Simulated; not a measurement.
What PBE and PBE0 cost for Sn26H33

Sn26H33 has 59 atoms, and is taken here with a charge of +1 and with spin multiplicity 3, which need not be its ground state. A run at the PBE0-D4/def2-SVP level (841 basis functions) finished in 21 s, on one NVIDIA H100 GPU and 11 threads of an AMD EPYC 7R13 (Zen 3).

Neighbour distances: Sn–Sn 2.78 to 2.88 Å, Sn–H 1.71 to 1.73 Å. Single points, run with an electronic-structure code. Settings: def2-SVP (841 functions); unrestricted; no search from other starts; density fitting; core potential. Each one ran with one NVIDIA H100 GPU and 11 threads of an AMD EPYC 7R13 (Zen 3).

Method   Energy (hartree)  Wall time  Notes
PBE-D4   −5591.90281       12 s       started from an earlier run
PBE0-D4  −5592.20897       21 s

No cost ratio is given, since the runs differ in settings.

The PBE0-D4 run was launched with:
    dft run in.yaml --threads 11 --pin off --events-out ev --progress --plain --max-ram 166912MiB --backend cuda --devices 0, --max-vram 75GiB

Times are wall-clock times, each measured once on a shared host, where other jobs can slow it. The times of the program are those of a development build of December 2026. The results hold for the settings shown, and need not be converged.
